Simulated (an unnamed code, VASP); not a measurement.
# How long does r²SCAN take for Mg3BiSb?

The system is a crystal of composition Mg3BiSb. A relaxation of cell and atoms at the r²SCAN+rVV10 level (10 atoms, 6×6×4 k mesh) needed 3.1 min in the unnamed code, on 4 threads of an Arm Neoverse V2.

Starting cell: 10 atoms, space group Cmcm, edges of 7.268, 7.268 and 9.162 Å, angles of 90°, 90° and 146°, 27.06 Å³ per atom. Relaxation of cell and atoms, computed with the unnamed code. Settings: plane waves to 500 eV with PAW; a 6×6×4 k mesh; no spin polarisation. r²SCAN+rVV10 took 3.1 min on 4 threads of an Arm Neoverse V2. Result: relaxed volume 27.06 Å³/atom, no gap.

Another cell: 10 atoms, space group Cmcm, edges of 7.269, 7.269 and 9.168 Å, angles of 90°, 90° and 146°, 27.05 Å³ per atom. Single point with forces, stress and fields on a grid, run with VASP 6.6.1. Settings: plane waves to 600 eV with PAW (Bi_d, Mg, Sb); a 6×6×2 k mesh; no spin polarisation; PBEsol with 1 MPI rank on an AMD EPYC (Zen 5). Result: no gap, pressure 0.0 GPa, largest force 0.026 eV/Å.

The r²SCAN+rVV10 run was launched with `dft run input.yaml --threads 4 --pin off --max-ram 4608MiB --backend cpu --events-out ev --progress --plain --runs-dir out`.

Each time is the wall time of a single run on a shared host, where other jobs can slow it. The unnamed code was a development build of December 2026, and later builds may differ in speed. The results hold for the settings shown, and need not be converged.
